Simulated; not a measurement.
# What LDA and CCSD(T) cost for C2H5ClOSi

C2H5ClOSi (SMILES [SiH3]C1(Cl)CO1) has 10 atoms, and is taken here as neutral and with spin multiplicity 1. A run at the CCSD(T)/def2-TZVPP level (247 basis functions) needed 2.4 min, on 4 threads of an Arm Neoverse V1. Every run below took under five minutes.

Neighbour distances include: C–Cl 1.78 Å, Si–C 1.89 Å, C–O 1.40 to 1.42 Å, C–C 1.46 Å. Single points, run with an electronic-structure code. Each one ran with 4 threads of an Arm Neoverse V1.

| Method | Basis | Energy (hartree) | Correlation energy (hartree) | HOMO–LUMO gap (eV) | Dipole (D) | Wall time | Notes |
| --- | --- | --- | --- | --- | --- | --- | --- |
| LDA | def2-TZVPP (247 functions) | −900.25069 | – | 5.79 | – | 1.2 s |  |
| BLYP-D4 | def2-TZVPP (247 functions) | −904.12909 | – | 5.87 | – | 2.0 s |  |
| B97M-V | def2-TZVPP (247 functions) | −903.95365 | – | 6.50 | – | 11 s |  |
| r²SCAN-D4 | def2-TZVPP (247 functions) | −904.02951 | – | 6.46 | 2.03 | 5.5 s | also forces |
| CAM-B3LYP-D4 | def2-TZVPP (247 functions) | −904.12448 | – | 10.65 | – | 3.5 s |  |
| HSE06-D4 | def2-TZVPP (247 functions) | −903.70411 | – | 7.46 | – | 3.5 s |  |
| PBE0-D4 | def2-TZVPP (247 functions) | −903.72688 | – | 8.24 | – | 3.2 s |  |
| PBE-QIDH | def2-TZVPP (247 functions) | −903.52676 | – | – | – | 5.5 s | 13 frozen orbitals |
| MP2 | def2-QZVPP (461 functions) | −902.94322 | −0.94794 | – | – | 21 s | 13 frozen orbitals |
| RPA@PBE | def2-TZVPP (247 functions) | −903.35103 | −1.44925 | – | – | 5.5 s | 13 frozen orbitals |
| CCSD(T) | def2-TZVPP (247 functions) | −902.93079 | −0.96430 | – | – | 2.4 min | 13 frozen orbitals |

With matching settings and hardware, PBE-QIDH/def2-TZVPP took about 4.6 times as long as LDA/def2-TZVPP, RPA@PBE/def2-TZVPP about 4.6 times and CCSD(T)/def2-TZVPP about 120 times. No ratio to LDA/def2-TZVPP is drawn for r²SCAN-D4/def2-TZVPP or MP2/def2-QZVPP, since the runs differ in settings.

The CCSD(T)/def2-TZVPP run was launched with `dft run in.yaml --threads 4 --pin off --events-out ev --progress --plain --max-ram 10444MiB`.

Each time is the wall time of a single run on a shared host, where other jobs can slow it. The times of the program are those of a development build of December 2026. Unless noted, its times include a search for a lower state from other starts. The results hold for the settings shown, and need not be converged.
